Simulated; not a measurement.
# What PBE and CCSD(T) cost for PS2

PS2 has 3 atoms, and is taken here as neutral and with spin multiplicity 2. A run at the CCSD(T)/def2-QZVPP level (210 basis functions) took 52 s, on 4 threads of an Arm Neoverse V1. Every run below took under five minutes.

Neighbour distances: P–S 1.91 Å. The geometry need not be a minimum. Single points, computed with an electronic-structure code.

| Method | Basis | Energy (hartree) | Correlation energy (hartree) | Wall time | Hardware | Notes |
| --- | --- | --- | --- | --- | --- | --- |
| BLYP | cc-pVDZ (54 functions) | −1137.74677 | – | 5.5 s | 1 thread, Arm Neoverse V1 | unrestricted |
| PBE | cc-pVDZ (54 functions) | −1137.25422 | – | 6.0 s | 1 thread, Arm Neoverse V1 | unrestricted |
| r²SCAN | cc-pVDZ (54 functions) | −1137.66866 | – | 11 s | 1 thread, Arm Neoverse V1 | unrestricted |
| HF | cc-pVDZ (54 functions) | −1135.79535 | – | 1.3 s | 1 thread, Arm Neoverse V1 | unrestricted |
| B3LYP | cc-pVDZ (54 functions) | −1137.78812 | – | 3.0 s | 1 thread, Arm Neoverse V1 | unrestricted |
| PBE0 | cc-pVDZ (54 functions) | −1137.33597 | – | 3.2 s | 1 thread, Arm Neoverse V1 | unrestricted |
| ωB97M-V | cc-pVDZ (54 functions) | −1137.67653 | – | 16 s | 1 thread, Arm Neoverse V1 | unrestricted |
| B2PLYP | cc-pVDZ (54 functions) | −1137.33365 | – | 5.0 s | 1 thread, Arm Neoverse V1 | 15 frozen orbitals; unrestricted |
| RPA@PBE | cc-pVDZ (54 functions) | −1136.35981 | −0.59718 | 8.0 s | 1 thread, Arm Neoverse V1 | 15 frozen orbitals; unrestricted |
| MRCISD+Q(3,3) | cc-pVDZ (54 functions) | −1136.19057 | – | 6.5 s | 1 thread, Arm Neoverse V1 | frozen core; restricted open-shell |
| CCSD(T) | cc-pVDZ (54 functions) | −1136.20472 | −0.40937 | 10 s | 1 thread, Arm Neoverse V1 | 15 frozen orbitals; unrestricted |
| CCSD(T) | def2-TZVPP (126 functions) | −1136.36838 | −0.53468 | 9.5 s | 1 × NVIDIA H100 + 2 threads, AMD EPYC 7R13 (Zen 3) | 15 frozen orbitals; unrestricted |
| CCSD(T) | def2-QZVPP (210 functions) | −1136.44123 | −0.57515 | 52 s | 4 threads, Arm Neoverse V1 | 15 frozen orbitals; unrestricted |
| CCSDT(Q) | cc-pVDZ (54 functions) | −1136.20845 | −0.41309 | 62 s | 1 thread, Arm Neoverse V1 | 15 frozen orbitals; unrestricted |

No ratio to PBE/cc-pVDZ is drawn for the higher levels, because of different hardware or settings or searches for a lower state. CCSDT(Q)/cc-pVDZ lies 3.73 millihartree below CCSD(T)/cc-pVDZ.

Another geometry was used too. Neighbour distances: P–S 1.91 to 2.63 Å. The geometry need not be a minimum. Single points, computed with an electronic-structure code. Each one ran with 1 thread of an Arm Neoverse V1.

| Method | Basis | Energy (hartree) | Correlation energy (hartree) | Wall time | Notes |
| --- | --- | --- | --- | --- | --- |
| PBE | cc-pVDZ (54 functions) | −1137.20067 | – | 11 s | unrestricted |
| MP2 | cc-pVDZ (54 functions) | −1136.09965 | −0.35929 | 6.0 s | 15 frozen orbitals; restricted open-shell |
| full CI | STO-3G (27 functions) | −1125.58344 | – | 3.6 s | 15 frozen orbitals; restricted open-shell; scalar-relativistic |

No ratio to PBE/cc-pVDZ is drawn for MP2/cc-pVDZ or full CI/STO-3G, since the runs differ in settings.

The CCSD(T)/def2-QZVPP run was launched with `dft run in.yaml --threads 4 --pin off --events-out ev --progress --plain --max-ram 9574MiB`.

Times are wall-clock times, each measured once on a shared host, where other jobs can slow it. Other jobs may have used the GPU too. The program was a development build of December 2026, and later builds may differ in speed. Unless noted, its times include a search for a lower state from other starts. Results belong to these settings; their convergence is not shown here.
